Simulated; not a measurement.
# How long does RPA@PBE take for Ge3Se4?

Ge3Se4 has 7 atoms, and is taken here as neutral and with spin multiplicity 1. A run at the RPA@PBE/def2-SVP level (224 basis functions) needed 20 s, on 4 threads of an Intel Xeon Platinum 8175M (Skylake), building on an earlier run. Every run below took under a minute.

Neighbour distances: Se–Se 2.43 Å, Ge–Se 2.33 to 2.82 Å. Single points, run with an electronic-structure code. Settings: no search from other starts; started from an earlier run. Each one ran with 4 threads of an Intel Xeon Platinum 8175M (Skylake).

| Method | Basis | Energy (hartree) | Correlation energy (hartree) | HOMO–LUMO gap (eV) | Wall time | Notes |
| --- | --- | --- | --- | --- | --- | --- |
| PBE-D4 | def2-SVP (224 functions) | −15833.17104 | – | 1.85 | 6.0 s |  |
| r²SCAN-D4 | def2-TZVP (336 functions) | −15837.39774 | – | 2.04 | 22 s |  |
| PBE0-D4 | def2-SVP (224 functions) | −15833.60487 | – | 3.34 | 17 s |  |
| MP2 | def2-SVP (224 functions) | −15825.25227 | −1.57888 | – | 23 s | 63 frozen orbitals |
| RPA@PBE | def2-SVP (224 functions) | −15825.77863 | −2.23353 | – | 20 s | 63 frozen orbitals |

No ratio to PBE-D4/def2-SVP is drawn for the higher levels, because of different settings or a start from an earlier run.

The RPA@PBE/def2-SVP run was launched with `dft run in.yaml --threads 4 --pin off --events-out ev --progress --plain --max-ram 4787MiB`.

Each time is the wall time of a single run on a shared host, where other jobs can slow it. The times of the program are those of a development build of December 2026. The results hold for the settings shown, and need not be converged.
